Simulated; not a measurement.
# W24S47O at 3 levels of theory: results, times and hardware

The system is a supercell of composition W24S47O. A run at the HSE06 level (72 atoms, 1×1×1 shifted k mesh) took 17 s, on one NVIDIA H100 GPU and 4 threads of an AMD EPYC 7R13 (Zen 3), building on an earlier run. Every run below took under a minute.

Cell: 72 atoms, edges of 10.833, 10.833 and 12.165 Å, angles of 90°, 90° and 120°, 17.17 Å³ per atom. Single points with forces, computed with an electronic-structure code. Settings: no spin polarisation. Each one ran with one NVIDIA H100 GPU and 4 threads of an AMD EPYC 7R13 (Zen 3).

| Method | Basis | k mesh | Gap (eV) | Largest force (eV/Å) | Wall time | Notes |
| --- | --- | --- | --- | --- | --- | --- |
| PBE | PAW (an earlier set), 420 eV | 2×2×2 shifted | 1.40 | 0.067 | 7.4 s | started from an earlier run; also populations and analysis of states |
| r²SCAN | PAW (an earlier set), 500 eV | 2×2×2 shifted | 1.52 | 0.350 | 8.0 s |  |
| HSE06 | PAW (an earlier set), 420 eV | 1×1×1 shifted | 2.63 | 0.621 | 17 s | started from an earlier run; also populations and analysis of states |

No ratio to PBE is drawn for r²SCAN or HSE06, since the runs differ in settings.

Times are wall-clock times, each measured once on a shared host, where other jobs can slow it. Other jobs may have used the GPU too. The program was a development build of December 2026, and later builds may differ in speed. Gaps lie between the cell's highest filled and lowest empty level on the k mesh. Results belong to these settings; their convergence is not shown here.
